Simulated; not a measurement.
# C2H9Si2 at 2 levels of theory: results, times and hardware

C2H9Si2 (SMILES [SiH3][CH]C[SiH3]) has 13 atoms, and is taken here as neutral and with spin multiplicity 2. A run at the r²SCAN-D4/def2-SVP level (109 basis functions) took 6.6 s, on 2 threads of an Arm Neoverse N1.

Neighbour distances: Si–C 1.85 to 1.93 Å, C–C 1.46 Å, Si–H 1.46 to 1.47 Å, C–H 1.08 to 1.09 Å. Single points, run with an electronic-structure code. Settings: unrestricted. Hardware for each run: 2 threads of an Arm Neoverse N1.

| Method | Basis | Energy (hartree) | Wall time | Notes |
| --- | --- | --- | --- | --- |
| r²SCAN-D4 | def2-SVP (109 functions) | −660.19692 | 6.6 s | no search from other starts |
| HF | STO-3G (37 functions) | −651.22435 | 0.32 s |  |

No ratio is drawn from the two times, since the runs differ in settings.

The r²SCAN-D4/def2-SVP run was launched with `dft run input.yaml --threads 2 --pin off --max-ram 4350MiB --events-out events.jsonl --progress --plain --runs-dir runs`.

Times are wall-clock times, each measured once on a shared host, where other jobs can slow it. The program was a development build of December 2026, and later builds may differ in speed. Unless noted, its times include a search for a lower state from other starts. Results belong to these settings; their convergence is not shown here.
